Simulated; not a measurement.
# C14H10CoN2O8: results and run times by method

C14H10CoN2O8 has 35 atoms, and is taken here with a charge of −2 and with spin multiplicity 4, which need not be its ground state. A run at the RPA@PBE/def2-SVP level (417 basis functions) needed 15 s, on one NVIDIA H100 GPU and 2 threads of an AMD EPYC 7R13 (Zen 3), building on an earlier run.

Neighbour distances include: Co–O 2.03 to 2.10 Å, Co–N 2.13 Å, C–O 1.24 to 1.31 Å, C–N 1.35 Å. Single points, computed with an electronic-structure code. Settings: unrestricted; no search from other starts. Each one ran with one NVIDIA H100 GPU and 2 threads of an AMD EPYC 7R13 (Zen 3).

| Method | Basis | Energy (hartree) | Correlation energy (hartree) | Wall time | Notes |
| --- | --- | --- | --- | --- | --- |
| LDA | def2-TZVP (849 functions) | −2621.78995 | – | 18 s | density fitting; started from an earlier run |
| PBE-D4 | def2-TZVP (849 functions) | −2632.73179 | – | 20 s | density fitting; started from an earlier run; also forces |
| B97M-V | def2-TZVP (849 functions) | −2633.84680 | – | 26 s | density fitting; started from an earlier run |
| r²SCAN-D4 | def2-TZVP (849 functions) | −2633.68329 | – | 31 s | density fitting; started from an earlier run; also forces |
| HF | def2-TZVP (849 functions) | −2625.84912 | – | 21 s | density fitting; started from an earlier run |
| B3LYP-D4 | 6-31G (263 functions) | −2633.33763 | – | 17 s |  |
| HSE06 | def2-mTZVP (559 functions) | −2632.53171 | – | 27 s | density fitting |
| PBE0-D4 | def2-TZVP (849 functions) | −2632.71415 | – | 25 s | density fitting; started from an earlier run |
| MP2 | def2-SVP (417 functions) | −2628.03823 | −3.80662 | 14 s | 29 frozen orbitals; started from an earlier run |
| RPA@PBE | def2-SVP (417 functions) | −2629.81061 | −6.04349 | 15 s | 29 frozen orbitals; started from an earlier run |

No ratio to PBE-D4/def2-TZVP is drawn for the higher levels, because of different settings or a start from an earlier run. The highest filled level lies above zero in at least one run, where the extra charge is then held only by the finite basis. ⟨S²⟩ of the unrestricted determinant reaches 4.87, against 3.75 for a pure spin state.

The RPA@PBE/def2-SVP run was launched with `dft run in.yaml --threads 2 --pin off --events-out ev --progress --plain --max-ram 32768MiB --backend cuda --devices 0, --max-vram 18GiB`.

Each time is the wall time of a single run on a host shared with other jobs, which makes it rough. Other jobs may have used the GPU too. The times of the program are those of a development build of December 2026. The results hold for the settings shown, and need not be converged.
